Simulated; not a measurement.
# Si3NH10Cl at 12 levels of theory: results, times and hardware

Si3NH10Cl has 15 atoms, and is taken here as neutral and with spin multiplicity 1. A run at the CCSD(T)/def2-TZVPP level (339 basis functions) finished in 5.5 s, on one NVIDIA H100 GPU and 4 threads of an AMD EPYC 7R13 (Zen 3).

Neighbour distances: Si–N 1.80 to 1.87 Å, Si–H 1.47 to 1.51 Å, N–H 1.08 Å. No bond of normal length joins Si3NH10 and Cl, which come within 1.89 Å. The geometry comes from a search for a transition state. Single points, computed with an electronic-structure code.

| Method | Basis | Energy (hartree) | Correlation energy (hartree) | HOMO–LUMO gap (eV) | Wall time | Hardware | Notes |
| --- | --- | --- | --- | --- | --- | --- | --- |
| LDA | def2-TZVPP (339 functions) | −1384.04483 | – | – | 1.8 s | 1 × NVIDIA H100 + 4 threads, AMD EPYC 7R13 (Zen 3) |  |
| PBE-D4 | def2-TZVPP (339 functions) | −1388.83060 | – | – | 1.7 s | 1 × NVIDIA H100 + 4 threads, AMD EPYC 7R13 (Zen 3) |  |
| B97M-V | def2-TZVPP (339 functions) | −1389.19310 | – | – | 2.7 s | 1 × NVIDIA H100 + 4 threads, AMD EPYC 7R13 (Zen 3) |  |
| r²SCAN-D4 | def2-TZVPP (339 functions) | −1389.40620 | – | – | 2.6 s | 1 × NVIDIA H100 + 4 threads, AMD EPYC 7R13 (Zen 3) |  |
| HF | STO-3G (51 functions) | −1370.98779 | – | – | 0.46 s | 4 threads, AMD EPYC 7R13 (Zen 3) |  |
| B3LYP-D4 | def2-TZVPP (339 functions) | −1389.66168 | – | – | 1.7 s | 1 × NVIDIA H100 + 4 threads, AMD EPYC 7R13 (Zen 3) |  |
| PBE0-D4 | def2-TZVPP (339 functions) | −1388.96707 | – | 5.93 | 1.9 s | 1 × NVIDIA H100 + 4 threads, AMD EPYC 7R13 (Zen 3) |  |
| ωB97M-V | def2-TZVPP (339 functions) | −1389.41471 | – | – | 2.9 s | 1 × NVIDIA H100 + 4 threads, AMD EPYC 7R13 (Zen 3) |  |
| B2PLYP | def2-TZVPP (339 functions) | −1389.00040 | – | – | 3.2 s | 1 × NVIDIA H100 + 4 threads, AMD EPYC 7R13 (Zen 3) | 21 frozen orbitals |
| MP2 | def2-QZVPP (637 functions) | −1387.60279 | −0.88367 | – | 4.4 s | 1 × NVIDIA H100 + 4 threads, AMD EPYC 7R13 (Zen 3) | 21 frozen orbitals |
| RPA@PBE | def2-TZVPP (339 functions) | −1388.07533 | −1.48259 | – | 4.2 s | 1 × NVIDIA H100 + 4 threads, AMD EPYC 7R13 (Zen 3) | 21 frozen orbitals |
| CCSD(T) | def2-TZVPP (339 functions) | −1387.60870 | −0.93349 | – | 5.5 s | 1 × NVIDIA H100 + 4 threads, AMD EPYC 7R13 (Zen 3) | 21 frozen orbitals |

No ratio to PBE-D4/def2-TZVPP is drawn for the higher levels, because of different settings or a GPU on a shared host.

The CCSD(T)/def2-TZVPP run was launched with `dft run in.yaml --threads 4 --pin off --events-out ev --progress --plain --max-ram 46080MiB --backend cuda --devices 0, --max-vram 37GiB`.

Times are wall-clock times, each measured once on a host shared with other jobs, which makes it rough. Other jobs may have used the GPU too. The times of the program are those of a development build of December 2026. Unless noted, its times include a search for a lower state from other starts. The results hold for the settings shown, and need not be converged.
